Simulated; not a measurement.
# Timings for C4H9GeNSi: HF and r²SCAN

C4H9GeNSi (SMILES [SiH3]c1cc[nH][c]1[GeH3]) has 16 atoms, and is taken here as neutral and with spin multiplicity 1. A run at the r²SCAN-D4/def2-SVP level (165 basis functions) finished in 7.5 s, on 2 threads of an Intel Xeon at 2.5 GHz (Skylake/Cascade Lake). Every run below took under ten seconds.

Neighbour distances include: Ge–C 1.93 Å, Si–C 1.87 Å, C–N 1.36 to 1.37 Å, C–C 1.37 to 1.41 Å. Single points, computed with an electronic-structure code. Each one ran with 2 threads of an Intel Xeon at 2.5 GHz (Skylake/Cascade Lake).

| Method | Basis | Energy (hartree) | HOMO–LUMO gap (eV) | Wall time | Notes |
| --- | --- | --- | --- | --- | --- |
| r²SCAN-D4 | def2-SVP (165 functions) | −2578.40731 | 5.02 | 7.5 s | no search from other starts |
| HF | STO-3G (61 functions) | −2545.96280 | – | 1.5 s |  |

No cost ratio is given, since the runs differ in settings.

The r²SCAN-D4/def2-SVP run was launched with `dft run input.yaml --threads 2 --pin off --max-ram 5220MiB --events-out events.jsonl --progress --plain --runs-dir runs`.

Times are wall-clock times, each measured once on a shared host, where other jobs can slow it. The times of the program are those of a development build of December 2026. Unless noted, its times include a search for a lower state from other starts. Results belong to these settings; their convergence is not shown here.
